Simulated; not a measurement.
# CdGa63P64 at 3 levels of theory: results, times and hardware

The system is a supercell of composition CdGa63P64 with a charge of −1 per cell. A run at the HSE06 level (128 atoms, 1×1×1 shifted k mesh) needed 2.1 min, on one NVIDIA H100 GPU and 11 threads of an AMD EPYC 7R13 (Zen 3). Every run below took under five minutes.

Cell: 128 atoms, edges of 15.382 Å, angles of 60°, 20.11 Å³ per atom. Single points with forces, populations and analysis of states, run with an electronic-structure code. Settings: a 1×1×1 shifted k mesh; no spin polarisation; symmetry off.

| Method | Basis | Gap (eV) | Largest force (eV/Å) | Wall time | Hardware |
| --- | --- | --- | --- | --- | --- |
| PBE | PAW, 420 eV | 1.66 | 0.046 | 11 s | 1 × NVIDIA H100 + 4 threads, AMD EPYC 7R13 (Zen 3) |
| r²SCAN | PAW, 500 eV | 1.93 | 0.138 | 14 s | 1 × NVIDIA H100 + 11 threads, AMD EPYC 7R13 (Zen 3) |
| HSE06 | PAW, 420 eV | 2.38 | 0.116 | 2.1 min | 1 × NVIDIA H100 + 11 threads, AMD EPYC 7R13 (Zen 3) |

No ratio to PBE is drawn for r²SCAN or HSE06, since the runs differ in hardware or settings. The gap is 0.72 eV wider with HSE06 than with PBE.

The HSE06 run was launched with `dft run in.yaml --threads 11 --pin off --max-ram 161500MiB --runs-dir r --events-out ev --progress --plain --backend cuda --devices 0, --max-vram 75GiB`.

Times are wall-clock times, each measured once on a shared host, where other jobs can slow it. Other jobs may have used the GPU too. The program was a development build of December 2026, and later builds may differ in speed. Gaps lie between the cell's highest filled and lowest empty level on the k mesh. The results hold for the settings shown, and need not be converged.
